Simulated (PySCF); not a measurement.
# The cost of calculations on C2H2I

C2H2I (SMILES C=[C]I) has 5 atoms, and is taken here as neutral and with spin multiplicity 2. A run at the B3LYP-D3(BJ)/def2-TZVP level (124 basis functions) took 4.0 s in PySCF, on 1 thread of an AMD EPYC 7B13 (Zen 3).

Neighbour distances: C–I 2.04 Å, C–C 1.32 Å, C–H 1.10 Å. Single points, run with PySCF 2.14.0 (with in-house routines). Settings: def2-TZVP (124 functions); unrestricted; density fitting; core potential. Each one ran with 1 thread of an AMD EPYC 7B13 (Zen 3).

| Method | Energy (hartree) | Dipole (D) | Wall time |
| --- | --- | --- | --- |
| OPBE | −375.43196 | 0.79 | 7.5 s |
| PBE-D3(BJ) | −374.93590 | 0.80 | 7.4 s |
| r²SCAN-D3(BJ) | −375.11771 | 0.84 | 11 s |
| HF | −373.50066 | 1.03 | 1.7 s |
| B3LYP-D3(BJ) | −375.15159 | 0.81 | 4.0 s |
| HSE06 | −374.96763 | 0.84 | 11 s |
| PBE0-D3(BJ) | −374.96478 | 0.84 | 4.0 s |

At the same numerical settings on the same kind of machine, PBE0-D3(BJ) took about 0.54 times as long as PBE-D3(BJ). A ratio under one can come from fewer iterations or a quieter host. No ratio to PBE-D3(BJ) is drawn for r²SCAN-D3(BJ), since the runs differ in settings. ⟨S²⟩ of the unrestricted determinant reaches 0.98, against 0.75 for a pure spin state.

Times are wall-clock times, each measured once on a host shared with other jobs, which makes it rough. The results hold for the settings shown, and need not be converged.
